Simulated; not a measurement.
# The cost of calculations on Sn3Te

The system is a crystal of composition Sn3Te. A run at the r²SCAN level (4 atoms, 10×10×10 k mesh) took 2.2 min, on 1 thread of an AMD EPYC (Zen 3). Every run below took under five minutes.

Cell: 4 atoms, space group Im-3m, edges of 5.419 Å, angles of 109.5°, 30.62 Å³ per atom. Single points with forces, stress, bands on a path, DOS, Bader charges, populations and fields on a grid, run with an electronic-structure code. Settings: a 10×10×10 k mesh; no spin polarisation.
- LDA (plane waves to 420 eV with PAW): 2.1 min on 1 thread of an Intel Xeon at 2.5 GHz (Skylake/Cascade Lake); no gap, pressure −3.7 GPa
- PBE (plane waves to 420 eV with PAW): 81 s on 1 thread of an AMD EPYC (Zen 3); no gap, pressure 0.0 GPa
- r²SCAN (plane waves to 500 eV with PAW): 2.2 min on 1 thread of an AMD EPYC (Zen 3); no gap, pressure −1.2 GPa

No ratio to PBE is drawn for r²SCAN, since the runs differ in settings.

The r²SCAN run was launched with `dft run input.yaml --threads 1 --pin off --max-ram 2560MiB --backend cpu --events-out ev --progress --plain --runs-dir out`.

Times are wall-clock times, each measured once on a shared host, where other jobs can slow it. The program was a development build of December 2026, and later builds may differ in speed. The results hold for the settings shown, and need not be converged.
